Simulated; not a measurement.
CdSiP2: results and run times by method

The system is a periodic cell of composition CdSiP2. A run at the HSE06 level (64 atoms, 1×1×1 shifted k mesh) finished in 66 s, on one NVIDIA H100 GPU and 2 threads of an AMD EPYC 7R13 (Zen 3).

Cell: 64 atoms, space group P1, edges of 11.493, 11.493 and 10.690 Å, angles of 90°, 22.06 Å³ per atom. Single points with forces, populations and analysis of states, computed with an electronic-structure code. Settings: a 1×1×1 shifted k mesh; no spin polarisation; symmetry off. Hardware for each run: one NVIDIA H100 GPU and 2 threads of an AMD EPYC 7R13 (Zen 3).

Method  Basis        Gap (eV)  Largest force (eV/Å)  Wall time  Notes
PBEsol  PAW, 420 eV  1.42      4.884                 15 s       also stress
r²SCAN  PAW, 500 eV  1.71      4.954                 14 s
HSE06   PAW, 420 eV  2.16      5.132                 66 s       also fields on a grid

No ratio to PBEsol is drawn for r²SCAN or HSE06, since the runs differ in settings. The gap is 0.74 eV wider with HSE06 than with PBEsol. The forces show that the atoms are well away from equilibrium.

The HSE06 run was launched with:
    dft run in.yaml --threads 2 --pin off --max-ram 19000MiB --runs-dir r --events-out ev --progress --plain --backend cuda --devices 0, --max-vram 18GiB

Each time is the wall time of a single run on a host shared with other jobs, which makes it rough. Other jobs may have used the GPU too. The times of the program are those of a development build of December 2026. Gaps are read on the k mesh, which can miss the band edges. The results hold for the settings shown, and need not be converged.
